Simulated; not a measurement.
# The cost of calculations on CH6B2O

CH6B2O (SMILES CBBO) has 10 atoms, and is taken here as neutral and with spin multiplicity 3, which need not be its ground state. A run at the B3LYP5/def2-SVP level (86 basis functions) finished in 3.1 s, on 2 threads of an Arm Neoverse V2.

Neighbour distances include: B–O 1.36 Å, B–C 1.56 Å, B–B 1.68 Å, O–H 0.96 Å. Single point with forces, computed with an electronic-structure code. Settings: cc-pVTZ-DK (204 functions); unrestricted. B97M-V took 20 s on 2 threads of an Arm Neoverse V2. Result: energy −166.65501 hartree, dipole 1.32 D.

Another geometry was used too. Neighbour distances include: B–O 1.51 Å, B–C 1.65 Å, B–B 1.50 Å, O–H 0.89 Å. No bond of normal length joins CH5B2O and H, which come within 1.36 Å. The geometry need not be a minimum. Single point with forces, computed with an electronic-structure code. Settings: def2-SVP (86 functions); unrestricted; no search from other starts. B3LYP5 took 3.1 s on 2 threads of an Arm Neoverse V2. Result: energy −165.84846 hartree, dipole 2.74 D.

The B3LYP5/def2-SVP run was launched with `dft run in.yaml --threads 2 --pin off --events-out ev --progress --plain --max-ram 4352MiB`.

Times are wall-clock times, each measured once on a shared host, where other jobs can slow it. The times of the program are those of a development build of December 2026. Unless noted, its times include a search for a lower state from other starts. Results belong to these settings; their convergence is not shown here.
